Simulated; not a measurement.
# C5H8O2 at 3 levels of theory: results, times and hardware

C5H8O2 (SMILES C=CC1(O)COC1) has 15 atoms, and is taken here as neutral and with spin multiplicity 1. A run at the CCSD(T)/def2-SVP level (138 basis functions) took 15 s, on 2 threads of an Intel Xeon 6975P-C (Granite Rapids). Every run below took under a minute.

Neighbour distances: C–O 1.39 to 1.42 Å, C–C 1.33 to 1.55 Å, O–H 0.96 Å, C–H 1.09 to 1.11 Å. Single points, run with an electronic-structure code. Each run used 2 threads of an Intel Xeon 6975P-C (Granite Rapids).
- MP2 (def2-TZVPP, 329 functions; 7 frozen orbitals): 9.6 s; energy −345.07770 hartree, correlation energy −1.29234 hartree
- CCSD(T) (def2-SVP, 138 functions; 7 frozen orbitals): 15 s; energy −344.52093 hartree, correlation energy −1.13442 hartree

No ratio is drawn from the two times, since the runs differ in settings.

Another geometry was used too. Neighbour distances: C–O 1.40 to 1.43 Å, C–C 1.32 to 1.55 Å, O–H 0.96 Å, C–H 1.08 to 1.09 Å. Single point, computed with an electronic-structure code. Settings: def2-SVP (138 functions); no search from other starts. r²SCAN-D4 took 1.5 s on 2 threads of an Intel Xeon 6975P-C (Granite Rapids). Result: energy −345.26448 hartree, HOMO–LUMO gap 5.15 eV.

The CCSD(T)/def2-SVP run was launched with `dft run input.yaml --threads 2 --pin off --max-ram 5220MiB --events-out events.jsonl --progress --plain --runs-dir runs`.

Each time is the wall time of a single run on a shared host, where other jobs can slow it. The times of the program are those of a development build of December 2026. Unless noted, its times include a search for a lower state from other starts. The results hold for the settings shown, and need not be converged.
